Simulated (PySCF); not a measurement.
# Timings for C2H7GeNSi: SVWN5, B2PLYP and more

C2H7GeNSi (SMILES N#[C][GeH2][CH2][SiH3]) has 12 atoms, and is taken here as neutral and with spin multiplicity 1. A run at the B2PLYP/3-21G level (76 basis functions) finished in 22 s in PySCF, on 1 thread of an Arm Neoverse V2. Every run below took under five minutes.

Neighbour distances include: Ge–C 1.92 to 1.96 Å, Si–C 1.91 Å, C–N 1.15 Å, Ge–H 1.50 to 1.51 Å. Single points, run with PySCF 2.14.0. Each run used 1 thread of an Arm Neoverse V2.

| Method | Basis | Energy (hartree) | HOMO–LUMO gap (eV) | Dipole (D) | Wall time | Notes |
| --- | --- | --- | --- | --- | --- | --- |
| SVWN5 | STO-3G (49 functions) | −2466.94398 | 6.76 | 3.80 | 12 s | also forces |
| HF | def2-SVP (127 functions) | −2498.10070 | 15.07 | 4.26 | 17 s | also forces |
| B3LYP | 6-31G* (113 functions) | −2501.41801 | 8.32 | 4.14 | 66 s | Cartesian functions; also forces |
| PBE0 | def2-SVP (127 functions) | −2500.64765 | 8.82 | 4.05 | 66 s | also forces |
| B2PLYP | 3-21G (76 functions) | −2488.57915 | – | – | 22 s | 17 frozen orbitals |

At the same numerical settings on the same kind of machine, PBE0/def2-SVP took about 3.9 times as long as HF/def2-SVP. No ratio to HF/def2-SVP is drawn for B3LYP/6-31G* or B2PLYP/3-21G, since the runs differ in settings.

The B2PLYP/3-21G run was launched with `OMP_NUM_THREADS=1 python run.py`.

Times are wall-clock times, each measured once on a shared host, where other jobs can slow it. The results hold for the settings shown, and need not be converged.
